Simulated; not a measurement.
# How long does B3LYP take for C10H8?

C10H8 has 18 atoms, and is taken here with a charge of +1 and with spin multiplicity 2. A run at the B3LYP-D4/def2-TZVPP level (422 basis functions) finished in 35 s, on 8 threads of an Intel Xeon at 2.5 GHz (Skylake/Cascade Lake). Every run below took under five minutes.

Neighbour distances: C–C 1.38 to 1.42 Å, C–H 1.08 Å. Single points, run with an electronic-structure code. Settings: def2-TZVPP (422 functions); unrestricted. Each one ran with 8 threads of an Intel Xeon at 2.5 GHz (Skylake/Cascade Lake).
- LDA: 12 s; energy −382.17910 hartree
- PBE-D4: 22 s; energy −385.25621 hartree
- r²SCAN-D4: 34 s; energy −385.52270 hartree
- B3LYP-D4: 35 s; energy −385.77994 hartree
- PBE0-D4: 34 s; energy −385.29025 hartree
- ωB97M-V: 2.1 min; energy −385.57889 hartree

No ratio to PBE-D4 is drawn for the higher levels, because of searches for a lower state.

The B3LYP-D4 run was launched with `dft run input.yaml --threads 8 --pin off --max-ram 22528MiB --backend cpu --events-out ev --progress --plain --runs-dir out`.

Each time is the wall time of a single run on a host shared with other jobs, which makes it rough. The program was a development build of December 2026, and later builds may differ in speed. Unless noted, its times include a search for a lower state from other starts. Results belong to these settings; their convergence is not shown here.
